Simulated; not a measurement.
# How long does PBE0 take for CH3GeO?

CH3GeO (SMILES [CH3][Ge-]=[O]) has 6 atoms, and is taken here with a charge of −1 and with spin multiplicity 3, which need not be its ground state. A run at the PBE0/def2-TZVPD level (158 basis functions) took 17 s, on 2 threads of an Intel Xeon at 2.5 GHz (Skylake/Cascade Lake). Every run below took under a minute.

Neighbour distances: Ge–O 1.70 Å, Ge–C 2.08 Å, C–H 1.10 to 1.11 Å. Single point, computed with an electronic-structure code. Settings: def2-TZVPD (158 functions); unrestricted. PBE0 took 17 s on 2 threads of an Intel Xeon at 2.5 GHz (Skylake/Cascade Lake). Result: energy −2191.75460 hartree.

Another geometry was used too. Neighbour distances: Ge–O 1.64 Å, Ge–C 2.23 Å, C–H 1.09 to 1.10 Å. Single point, run with an electronic-structure code. Settings: def2-SVPD (105 functions); unrestricted; no search from other starts. r²SCAN-D4 took 5.1 s on 2 threads of an Intel Xeon at 2.5 GHz (Skylake/Cascade Lake). Result: energy −2191.68037 hartree.

The PBE0/def2-TZVPD run was launched with `dft run input.yaml --threads 2 --pin off --max-ram 4350MiB --events-out events.jsonl --progress --plain --runs-dir runs`.

Each time is the wall time of a single run on a host shared with other jobs, which makes it rough. The program was a development build of December 2026, and later builds may differ in speed. Unless noted, its times include a search for a lower state from other starts. The results hold for the settings shown, and need not be converged.
